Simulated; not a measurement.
LiBPH: results and run times by method

LiBPH (SMILES [Li][P]=B) has 4 atoms, and is taken here as neutral and with spin multiplicity 1. A run at the r²SCAN-D4/def2-SVP level (46 basis functions) finished in 1.1 s, on 1 thread of an Arm Neoverse V1.

Neighbour distances: B–P 1.66 Å, Li–P 2.20 Å, B–H 1.15 Å. Single points, run with an electronic-structure code. Each one ran with 1 thread of an Arm Neoverse V1.

Method     Basis                    Energy (hartree)  Wall time  Notes
r²SCAN-D4  def2-SVP (46 functions)  −374.11654        1.1 s      no search from other starts
HF         STO-3G (20 functions)    −369.14852        0.08 s

No cost ratio is given, since the runs differ in settings.

The r²SCAN-D4/def2-SVP run was launched with:
    dft run input.yaml --threads 1 --pin off --max-ram 2610MiB --events-out events.jsonl --progress --plain --runs-dir runs

Times are wall-clock times, each measured once on a shared host, where other jobs can slow it. The program was a development build of December 2026, and later builds may differ in speed. Unless noted, its times include a search for a lower state from other starts. Results belong to these settings; their convergence is not shown here.
